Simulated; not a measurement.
# Timings for LiBa8Ti7O24: PBEsol and r²SCAN

The system is a supercell of composition LiBa8Ti7O24. A run at the r²SCAN level (40 atoms, 1×1×1 shifted k mesh) finished in 5.3 s, on one NVIDIA GB200 GPU and 8 threads of an Arm Neoverse V2.

Cell: 40 atoms, edges of 7.940 Å, angles of 90°, 12.52 Å³ per atom. Single point with forces, populations and analysis of states, run with an electronic-structure code. Settings: plane waves to 500 eV with PAW; a 1×1×1 shifted k mesh; spin-polarised; symmetry off; total moment held. r²SCAN took 5.3 s on one NVIDIA GB200 GPU and 8 threads of an Arm Neoverse V2. Result: gap 0.07 eV, largest force 0.199 eV/Å, net moment 1.00 μB.

Starting cell: 40 atoms, edges of 7.940 Å, angles of 90°, 12.52 Å³ per atom. Its atoms' positions may differ from those above. Relaxation of the atoms, computed with an electronic-structure code. Further output: populations and fields on a grid. Settings: plane waves to 420 eV with PAW; a 1×1×1 shifted k mesh; spin-polarised; symmetry off. PBEsol took 5.2 min on 8 threads of an Intel Xeon Platinum 8375C (Ice Lake). Result: gap 0.10 eV, net moment 1.00 μB.

The r²SCAN run was launched with `dft run in.yaml --threads 8 --pin off --max-ram 118750MiB --runs-dir r --events-out ev --progress --plain --backend cuda --devices 0, --max-vram 170GiB`.

Times are wall-clock times, each measured once on a shared host, where other jobs can slow it. Other jobs may have used the GPU too. The program was a development build of December 2026, and later builds may differ in speed. With spin, its times can include a search for a lower state. Gaps lie between the cell's highest filled and lowest empty level on the k mesh. The 1×1×1 mesh is coarse, and a denser one would cost more. Results belong to these settings; their convergence is not shown here.
